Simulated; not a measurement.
# What r²SCAN and CCSD(T) cost for CH11PSi4

CH11PSi4 (SMILES [SiH3]P1[SiH2]C[SiH2][SiH2]1) has 17 atoms, and is taken here as neutral and with spin multiplicity 1. A run at the CCSD(T)/def2-SVP level (159 basis functions) finished in 23 s, on 4 threads of an Arm Neoverse V1. Every run below took under a minute.

Neighbour distances include: Si–P 2.26 to 2.28 Å, Si–Si 2.37 Å, Si–C 1.89 to 1.90 Å, Si–H 1.49 to 1.50 Å. Single points, run with an electronic-structure code. Each one ran with 4 threads of an Arm Neoverse V1.
- MP2 (def2-TZVPP, 395 functions; 26 frozen orbitals): 14 s; energy −1541.67497 hartree, correlation energy −0.82940 hartree
- CCSD(T) (def2-SVP, 159 functions; 26 frozen orbitals): 23 s; energy −1541.05860 hartree, correlation energy −0.78411 hartree

No ratio is drawn from the two times, since the runs differ in settings.

Another geometry was used too. Neighbour distances include: Si–P 2.21 to 2.24 Å, Si–Si 2.32 Å, Si–C 1.91 Å, Si–H 1.46 to 1.47 Å. Single point, run with an electronic-structure code. Settings: def2-SVP (159 functions); no search from other starts. r²SCAN-D4 took 2.7 s on 4 threads of an Arm Neoverse V1. Result: energy −1543.42707 hartree.

The CCSD(T)/def2-SVP run was launched with `dft run input.yaml --threads 4 --pin off --max-ram 7830MiB --events-out events.jsonl --progress --plain --runs-dir runs`.

Each time is the wall time of a single run on a host shared with other jobs, which makes it rough. The program was a development build of December 2026, and later builds may differ in speed. Unless noted, its times include a search for a lower state from other starts. The results hold for the settings shown, and need not be converged.
